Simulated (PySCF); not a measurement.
# C4H6F at 2 levels of theory: results, times and hardware

C4H6F (SMILES C=C(F)[CH+]C) has 11 atoms, and is taken here with a charge of +1 and with spin multiplicity 1. A run at the ωB97X-D3(BJ)/ma-def2-SVP level (120 basis functions) needed 5.6 s in PySCF, on 1 thread of an Arm Neoverse V2. Every run below took under a minute.

Neighbour distances: C–F 1.31 Å, C–C 1.37 to 1.44 Å, C–H 1.09 to 1.11 Å. Single points, computed with PySCF 2.14.0 (with in-house routines). Settings: density fitting. Each one ran with 1 thread of an Arm Neoverse V2.

| Method | Basis | Energy (hartree) | HOMO–LUMO gap (eV) | Wall time | Notes |
| --- | --- | --- | --- | --- | --- |
| r²SCAN | aug-pcseg-1 (169 functions) | −255.34734 | 3.08 | 21 s |  |
| ωB97X-D3(BJ) | ma-def2-SVP (120 functions) | −255.43093 | 9.08 | 5.6 s | also fields on a grid |

No ratio is drawn from the two times, since the runs differ in settings.

Each time is the wall time of a single run on a shared host, where other jobs can slow it. The results hold for the settings shown, and need not be converged.
